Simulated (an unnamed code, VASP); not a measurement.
# Mg3SnSe4: results and run times by method

The system is a crystal of composition Mg3SnSe4. A relaxation of cell and atoms at the r²SCAN+rVV10 level (8 atoms, 6×6×2 k mesh) took 71 s in the unnamed code, on 4 threads of an Arm Neoverse V1.

Starting cell: 8 atoms, space group P4/mmm, edges of 3.975, 3.975 and 11.167 Å, angles of 90°, 22.06 Å³ per atom. Relaxation of cell and atoms, run with the unnamed code. Further output: fields on a grid. Settings: plane waves to 500 eV with PAW; a 6×6×2 k mesh; no spin polarisation. r²SCAN+rVV10 took 71 s on 4 threads of an Arm Neoverse V1. Result: relaxed volume 22.24 Å³/atom, no gap.

The cell is the same as at the start above. Single point with forces, stress and fields on a grid, run with VASP 6.6.1. Settings: plane waves to 600 eV with PAW (Mg, Se, Sn_d); a 6×6×2 k mesh; no spin polarisation; PBEsol. Result: no gap, pressure 0.0 GPa, largest force 0.010 eV/Å.

The r²SCAN+rVV10 run was launched with `dft run input.yaml --threads 4 --pin off --max-ram 4608MiB --backend cpu --events-out ev --progress --plain --runs-dir out`.

Each time is the wall time of a single run on a shared host, where other jobs can slow it. The times of the unnamed code are those of a development build of December 2026. The results hold for the settings shown, and need not be converged.
